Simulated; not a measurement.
# How long does RPA@PBE take for C11H12OOs?

C11H12OOs has 25 atoms, and is taken here with a charge of +1 and with spin multiplicity 2. A run at the RPA@PBE/def2-TZVP level (484 basis functions) finished in 16 s, on one NVIDIA H100 GPU and 2 threads of an AMD EPYC 7R13 (Zen 3), building on an earlier run. Every run below took under a minute.

Neighbour distances: Os–C 2.18 to 2.33 Å, C–O 1.31 to 1.44 Å, C–C 1.43 to 1.44 Å, C–H 1.09 to 1.10 Å. Single points, computed with an electronic-structure code. Settings: def2-TZVP (484 functions); unrestricted; no search from other starts; core potential; started from an earlier run. Each one ran with one NVIDIA H100 GPU and 2 threads of an AMD EPYC 7R13 (Zen 3).
- PBE-D4 (density fitting; also forces): 9.0 s; energy −591.73359 hartree
- r²SCAN-D4 (density fitting): 8.5 s; energy −592.06054 hartree
- PBE0-D4 (density fitting): 10 s; energy −591.71852 hartree
- MP2 (12 frozen orbitals): 11 s; energy −590.68388 hartree, correlation energy −2.46104 hartree
- RPA@PBE (12 frozen orbitals): 16 s; energy −591.77585 hartree, correlation energy −3.70905 hartree

No ratio to PBE-D4 is drawn for the higher levels, since the runs differ in settings.

The RPA@PBE run was launched with `dft run in.yaml --threads 2 --pin off --events-out ev --progress --plain --max-ram 32768MiB --backend cuda --devices 0, --max-vram 18GiB`.

Times are wall-clock times, each measured once on a host shared with other jobs, which makes it rough. Other jobs may have used the GPU too. The times of the program are those of a development build of December 2026. The results hold for the settings shown, and need not be converged.
